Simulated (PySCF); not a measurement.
# How long does PBE0 take for C3H7BO5S?

C3H7BO5S (SMILES O=S(=O)(O)C1CCOBO1) has 17 atoms, and is taken here as neutral and with spin multiplicity 1. An NMR calculation at the PBE0/pcSseg-1 level (212 basis functions) needed 87 s in PySCF, on 1 thread of an Arm Neoverse N1.

Neighbour distances include: S–O 1.44 to 1.62 Å, C–S 1.82 Å, C–O 1.40 to 1.41 Å, B–O 1.35 to 1.37 Å. NMR calculations, computed with PySCF 2.14.0 (with in-house routines). Settings: pcSseg-1 (212 functions); density fitting. Each run used 1 thread of an Arm Neoverse N1.

| Method | Mean C shielding (ppm) | Mean H shielding (ppm) | HOMO–LUMO gap (eV) | Wall time | Notes |
| --- | --- | --- | --- | --- | --- |
| PBE | 117.7 | 27.44 | 6.51 | 90 s |  |
| PBE0 | 124.7 | 27.58 | 8.99 | 87 s | also field gradients and fields on a grid |

No cost ratio is given, since the runs differ in settings.

Each time is the wall time of a single run on a shared host, where other jobs can slow it. The results hold for the settings shown, and need not be converged.
